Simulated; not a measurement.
C2H11N4Nb at 9 levels of theory: results, times and hardware

C2H11N4Nb has 18 atoms, and is taken here as neutral and with spin multiplicity 1. A run at the CCSD(T)/def2-SVP level (170 basis functions) needed 1.7 min, on 4 threads of an Arm Neoverse V2, building on an earlier run. Every run below took under five minutes.

Neighbour distances include: Nb–N 1.77 to 2.01 Å, C–N 1.43 Å, C–C 1.53 Å, N–H 1.02 to 1.03 Å. Single points, computed with an electronic-structure code. Settings: no search from other starts. Hardware for each run: 4 threads of an Arm Neoverse V2.

Method     Basis                      Energy (hartree)  Correlation energy (hartree)  HOMO–LUMO gap (eV)  Dipole (D)  Wall time  Notes
PBE-D4     def2-TZVP (292 functions)  −358.75302        –                             4.39                0.82        4.1 s      core potential; started from an earlier run; also forces
r²SCAN-D4  def2-TZVP (292 functions)  −358.94963        –                             4.82                –           7.0 s      core potential; started from an earlier run
HF         STO-3G (68 functions)      −4012.33477       –                             14.26               –           0.45 s
B3LYP-D4   def2-TZVP (292 functions)  −359.13626        –                             6.09                –           5.0 s      core potential; started from an earlier run
PBE0-D4    def2-TZVP (292 functions)  −358.72238        –                             6.55                –           5.5 s      core potential; started from an earlier run
PBE-QIDH   def2-TZVP (292 functions)  −358.57972        –                             –                   –           10 s       6 frozen orbitals; core potential; started from an earlier run
MP2        def2-TZVP (292 functions)  −358.14387        −1.62031                      –                   –           6.0 s      6 frozen orbitals; core potential; started from an earlier run
RPA@PBE    def2-TZVP (292 functions)  −358.90220        −2.47423                      –                   –           11 s       6 frozen orbitals; core potential; started from an earlier run
CCSD(T)    def2-SVP (170 functions)   −357.58422        −1.41871                      –                   –           1.7 min    6 frozen orbitals; core potential; started from an earlier run

No ratio to PBE-D4/def2-TZVP is drawn for the higher levels, since the runs differ in settings.

The CCSD(T)/def2-SVP run was launched with:
    dft run in.yaml --threads 4 --pin off --events-out ev --progress --plain --max-ram 4787MiB

Each time is the wall time of a single run on a shared host, where other jobs can slow it. The program was a development build of December 2026, and later builds may differ in speed. The results hold for the settings shown, and need not be converged.
